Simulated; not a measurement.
# How long does RPA@PBE take for B2Ge?

B2Ge has 3 atoms, and is taken here as neutral and with spin multiplicity 1. A run at the RPA@PBE/cc-pVTZ level (103 basis functions) needed 38 s, on 1 thread of an AMD EPYC 7R13 (Zen 3).

Neighbour distances: B–Ge 1.94 Å, B–B 1.54 Å. Single points, computed with an electronic-structure code.

| Method | Basis | Energy (hartree) | Correlation energy (hartree) | Wall time | Hardware | Notes |
| --- | --- | --- | --- | --- | --- | --- |
| PBE | cc-pVTZ (103 functions) | −2126.13318 | – | 30 s | 1 thread, AMD EPYC 7R13 (Zen 3) | unrestricted |
| r²SCAN | cc-pVTZ (103 functions) | −2126.48325 | – | 72 s | 1 thread, AMD EPYC 7R13 (Zen 3) | unrestricted |
| HF | cc-pVTZ (103 functions) | −2124.59419 | – | 19 s | 1 thread, AMD EPYC 7R13 (Zen 3) | unrestricted |
| B3LYP | cc-pVTZ (103 functions) | −2126.57714 | – | 34 s | 1 thread, AMD EPYC 7R13 (Zen 3) | unrestricted |
| PBE0 | cc-pVTZ (103 functions) | −2126.18643 | – | 38 s | 1 thread, AMD EPYC 7R13 (Zen 3) | unrestricted |
| ωB97M-V | cc-pVTZ (103 functions) | −2126.37643 | – | 69 s | 1 thread, AMD EPYC 7R13 (Zen 3) | unrestricted |
| B2PLYP | cc-pVTZ (103 functions) | −2126.05434 | – | 34 s | 1 thread, AMD EPYC 7R13 (Zen 3) | 16 frozen orbitals; unrestricted |
| MP2 | def2-SVPD (78 functions) | −2124.34722 | −0.18763 | 7.5 s | 1 thread, Arm Neoverse V2 | 16 frozen orbitals; also forces |
| RPA@PBE | cc-pVTZ (103 functions) | −2124.98475 | −0.45399 | 38 s | 1 thread, AMD EPYC 7R13 (Zen 3) | 16 frozen orbitals; unrestricted |

No ratio to PBE/cc-pVTZ is drawn for the higher levels, because of different hardware or settings or searches for a lower state. ⟨S²⟩ of the unrestricted determinant reaches 1.79, against 0.00 for a pure spin state.

The RPA@PBE/cc-pVTZ run was launched with `dft run in.yaml --threads 1 --pin off --events-out ev --progress --plain --max-ram 4096MiB --backend cpu`.

Times are wall-clock times, each measured once on a host shared with other jobs, which makes it rough. The program was a development build of December 2026, and later builds may differ in speed. Unless noted, its times include a search for a lower state from other starts. The results hold for the settings shown, and need not be converged.
